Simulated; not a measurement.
# Timings for C5H7FSi: r²SCAN, CCSD(T) and more

C5H7FSi (SMILES C[Si]1(F)C=CC=C1) has 14 atoms, and is taken here as neutral and with spin multiplicity 1. A run at the CCSD(T)/def2-SVP level (137 basis functions) needed 23 s, on 4 threads of an Arm Neoverse V1.

Neighbour distances: Si–F 1.64 Å, Si–C 1.87 to 1.88 Å, C–C 1.35 to 1.49 Å, C–H 1.09 to 1.10 Å. Single points, computed with an electronic-structure code. Each one ran with 4 threads of an Arm Neoverse V1.
- PBE0 (def2-SVPD, 203 functions; also forces): 5.4 s; energy −583.37545 hartree, HOMO–LUMO gap 5.06 eV, dipole 2.18 D
- MP2 (def2-TZVPP, 326 functions; 11 frozen orbitals): 8.4 s; energy −583.13374 hartree, correlation energy −1.16724 hartree
- CCSD(T) (def2-SVP, 137 functions; 11 frozen orbitals): 23 s; energy −582.54451 hartree, correlation energy −1.02751 hartree

No ratio to PBE0/def2-SVPD is drawn for MP2/def2-TZVPP or CCSD(T)/def2-SVP, since the runs differ in settings.

Another geometry was used too. Neighbour distances: Si–F 1.63 Å, Si–C 1.89 Å, C–C 1.34 to 1.46 Å, C–H 1.08 to 1.09 Å. Single point, computed with an electronic-structure code. Settings: def2-SVP (137 functions); no search from other starts. r²SCAN-D4 took 2.9 s on 2 threads of an Intel Xeon Platinum 8259CL (Cascade Lake). Result: energy −583.61891 hartree, HOMO–LUMO gap 3.35 eV.

The CCSD(T)/def2-SVP run was launched with `dft run input.yaml --threads 4 --pin off --max-ram 7830MiB --events-out events.jsonl --progress --plain --runs-dir runs`.

Times are wall-clock times, each measured once on a host shared with other jobs, which makes it rough. The program was a development build of December 2026, and later builds may differ in speed. Unless noted, its times include a search for a lower state from other starts. Results belong to these settings; their convergence is not shown here.
